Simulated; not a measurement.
# How long does HSE06 take for RuP2?

The system is a crystal of composition RuP2. A run at the HSE06 level (6 atoms, 4×4×6 k mesh) needed 2.1 min, on 4 threads of an Arm Neoverse V1. Every run below took under five minutes.

Cell: 6 atoms, space group Pnnm, edges of 5.117, 5.902 and 2.896 Å, angles of 90°, 14.58 Å³ per atom. Single points with forces and stress, run with an electronic-structure code. Settings: no spin polarisation.

| Method | Basis | k mesh | Gap (eV) | Pressure (GPa) | Largest force (eV/Å) | Wall time | Hardware | Notes |
| --- | --- | --- | --- | --- | --- | --- | --- | --- |
| PBE | PAW, 420 eV | 6×4×8 | 0.51 | 2.0 | 0.145 | 5.1 s | 4 threads, Arm Neoverse V1 | also bands on a path |
| r²SCAN | PAW, 500 eV | 4×4×6 | 0.72 | 0.0 | 0.004 | 14 s | 4 threads, Intel Xeon at 2.5 GHz (Skylake/Cascade Lake) | also fields on a grid |
| HSE06 | PAW, 420 eV | 4×4×6 | 1.14 | −4.2 | 0.074 | 2.1 min | 4 threads, Arm Neoverse V1 | also bands on a path |
| HSE06 | PAW, 420 eV | 4×4×6 | 1.14 | −4.2 | 0.074 | 73 s | 1 × NVIDIA H100 + 2 threads, AMD EPYC 7R13 (Zen 3) | also bands on a path |
| PBE0 | PAW, 420 eV | 4×4×6 | 1.79 | −4.3 | 0.082 | 2.2 min | 4 threads, Arm Neoverse V1 | also bands on a path |

No ratio to PBE is drawn for the higher levels, since the runs differ in hardware or settings.

Starting cell: 6 atoms, space group Pnnm, edges of 5.142, 5.922 and 2.899 Å, angles of 90°, 14.71 Å³ per atom. Relaxations of cell and atoms, computed with an electronic-structure code. Settings: a 4×4×8 k mesh; no spin polarisation. Each one ran with 2 threads of an AMD EPYC 7R13 (Zen 3).

| Method | Basis | Relaxed volume (Å³/atom) | Gap (eV) | Wall time |
| --- | --- | --- | --- | --- |
| LDA | PAW, 420 eV | 14.08 | 0.46 | 15 s |
| r²SCAN | PAW, 500 eV | 14.58 | 0.65 | 28 s |

No cost ratio is given, since the runs differ in settings.

The HSE06 (CPU) run was launched with `dft run input.yaml --threads 4 --pin off --max-ram 5529MiB --backend cpu --events-out ev --progress --plain --runs-dir out`.

Times are wall-clock times, each measured once on a shared host, where other jobs can slow it. Other jobs may have used the GPU too. The times of the program are those of a development build of December 2026. Gaps are read on the k mesh, which can miss the band edges. Results belong to these settings; their convergence is not shown here.
